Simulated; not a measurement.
What PBE and r²SCAN cost for Li3Mn

The system is a crystal of composition Li3Mn. A run at the r²SCAN level (8 atoms, 3×6×6 k mesh) took 19 s, on 1 thread of an Intel Xeon Platinum 8488C (Sapphire Rapids). Every run below took under a minute.

Starting cell: 4 atoms, space group Fm-3m, edges of 4.227 Å, angles of 60°, 13.35 Å³ per atom. Relaxation of cell and atoms, computed with an electronic-structure code. Further output: populations. Settings: plane waves to 420 eV with PAW; a 6×6×6 k mesh; spin-polarised. PBE took 13 s on 1 thread of an Intel Xeon Platinum 8488C (Sapphire Rapids). Result: relaxed volume 17.11 Å³/atom, no gap, net moment 3.81 μB.

Another cell: 8 atoms, space group Fm-3m, edges of 8.750, 4.375 and 4.375 Å, angles of 60°, 14.80 Å³ per atom. Single point with forces and stress, computed with an electronic-structure code. Settings: plane waves to 500 eV with PAW; a 3×6×6 k mesh; spin-polarised. r²SCAN took 19 s on 1 thread of an Intel Xeon Platinum 8488C (Sapphire Rapids). Result: no gap, pressure 6.5 GPa, largest force 0.072 eV/Å.

The r²SCAN run was launched with:
    dft run input.yaml --threads 1 --pin off --max-ram 2560MiB --backend cpu --events-out ev --progress --plain --runs-dir out

Times are wall-clock times, each measured once on a host shared with other jobs, which makes it rough. The program was a development build of December 2026, and later builds may differ in speed. With spin, its times can include a search for a lower state. Results belong to these settings; their convergence is not shown here.
